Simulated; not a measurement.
The cost of calculations on Ag2H

Ag2H has 3 atoms, and is taken here with a charge of +1 and with spin multiplicity 5, which need not be its ground state. A run at the CCSD(T)/def2-TZVPP level (126 basis functions) took 41 s, on 4 threads of an Arm Neoverse V2, building on an earlier run.

Neighbour distances: Ag–Ag 3.15 Å. No bond of normal length joins Ag2 and H, which come within 3.94 Å. Single points, computed with an electronic-structure code. Settings: unrestricted; no search from other starts. Each run used 4 threads of an Arm Neoverse V2.

Method        Basis                       Energy (hartree)  Correlation energy (hartree)  Wall time  Notes
BLYP-D4       def2-TZVP (86 functions)    −293.99663        –                             2.6 s      core potential; started from an earlier run
PBE-D4        def2-TZVP (86 functions)    −294.07634        –                             2.5 s      core potential; started from an earlier run
r²SCAN-D4     def2-TZVP (86 functions)    −294.14174        –                             6.0 s      core potential; started from an earlier run
HF            STO-3G (55 functions)       −10293.47655      –                             15 s
CAM-B3LYP-D4  def2-TZVP (86 functions)    −293.95499        –                             3.1 s      core potential; started from an earlier run
HSE06-D4      def2-TZVP (86 functions)    −294.02398        –                             3.0 s      core potential; started from an earlier run
ωB97X-V       def2-TZVP (86 functions)    −293.95161        –                             12 s       core potential; started from an earlier run
MP2           def2-TZVP (86 functions)    −293.21722        −0.86425                      0.75 s     no frozen orbitals; core potential; started from an earlier run
RPA@PBE       def2-TZVP (86 functions)    −293.55243        −1.28412                      1.8 s      no frozen orbitals; core potential; started from an earlier run
CCSD(T)       def2-TZVPP (126 functions)  −293.58583        −1.23037                      41 s       no frozen orbitals; core potential; started from an earlier run

No ratio to PBE-D4/def2-TZVP is drawn for the higher levels, because of different settings or a start from an earlier run.

The CCSD(T)/def2-TZVPP run was launched with:
    dft run in.yaml --threads 4 --pin off --events-out ev --progress --plain --max-ram 3916MiB

Each time is the wall time of a single run on a shared host, where other jobs can slow it. The program was a development build of December 2026, and later builds may differ in speed. Results belong to these settings; their convergence is not shown here.
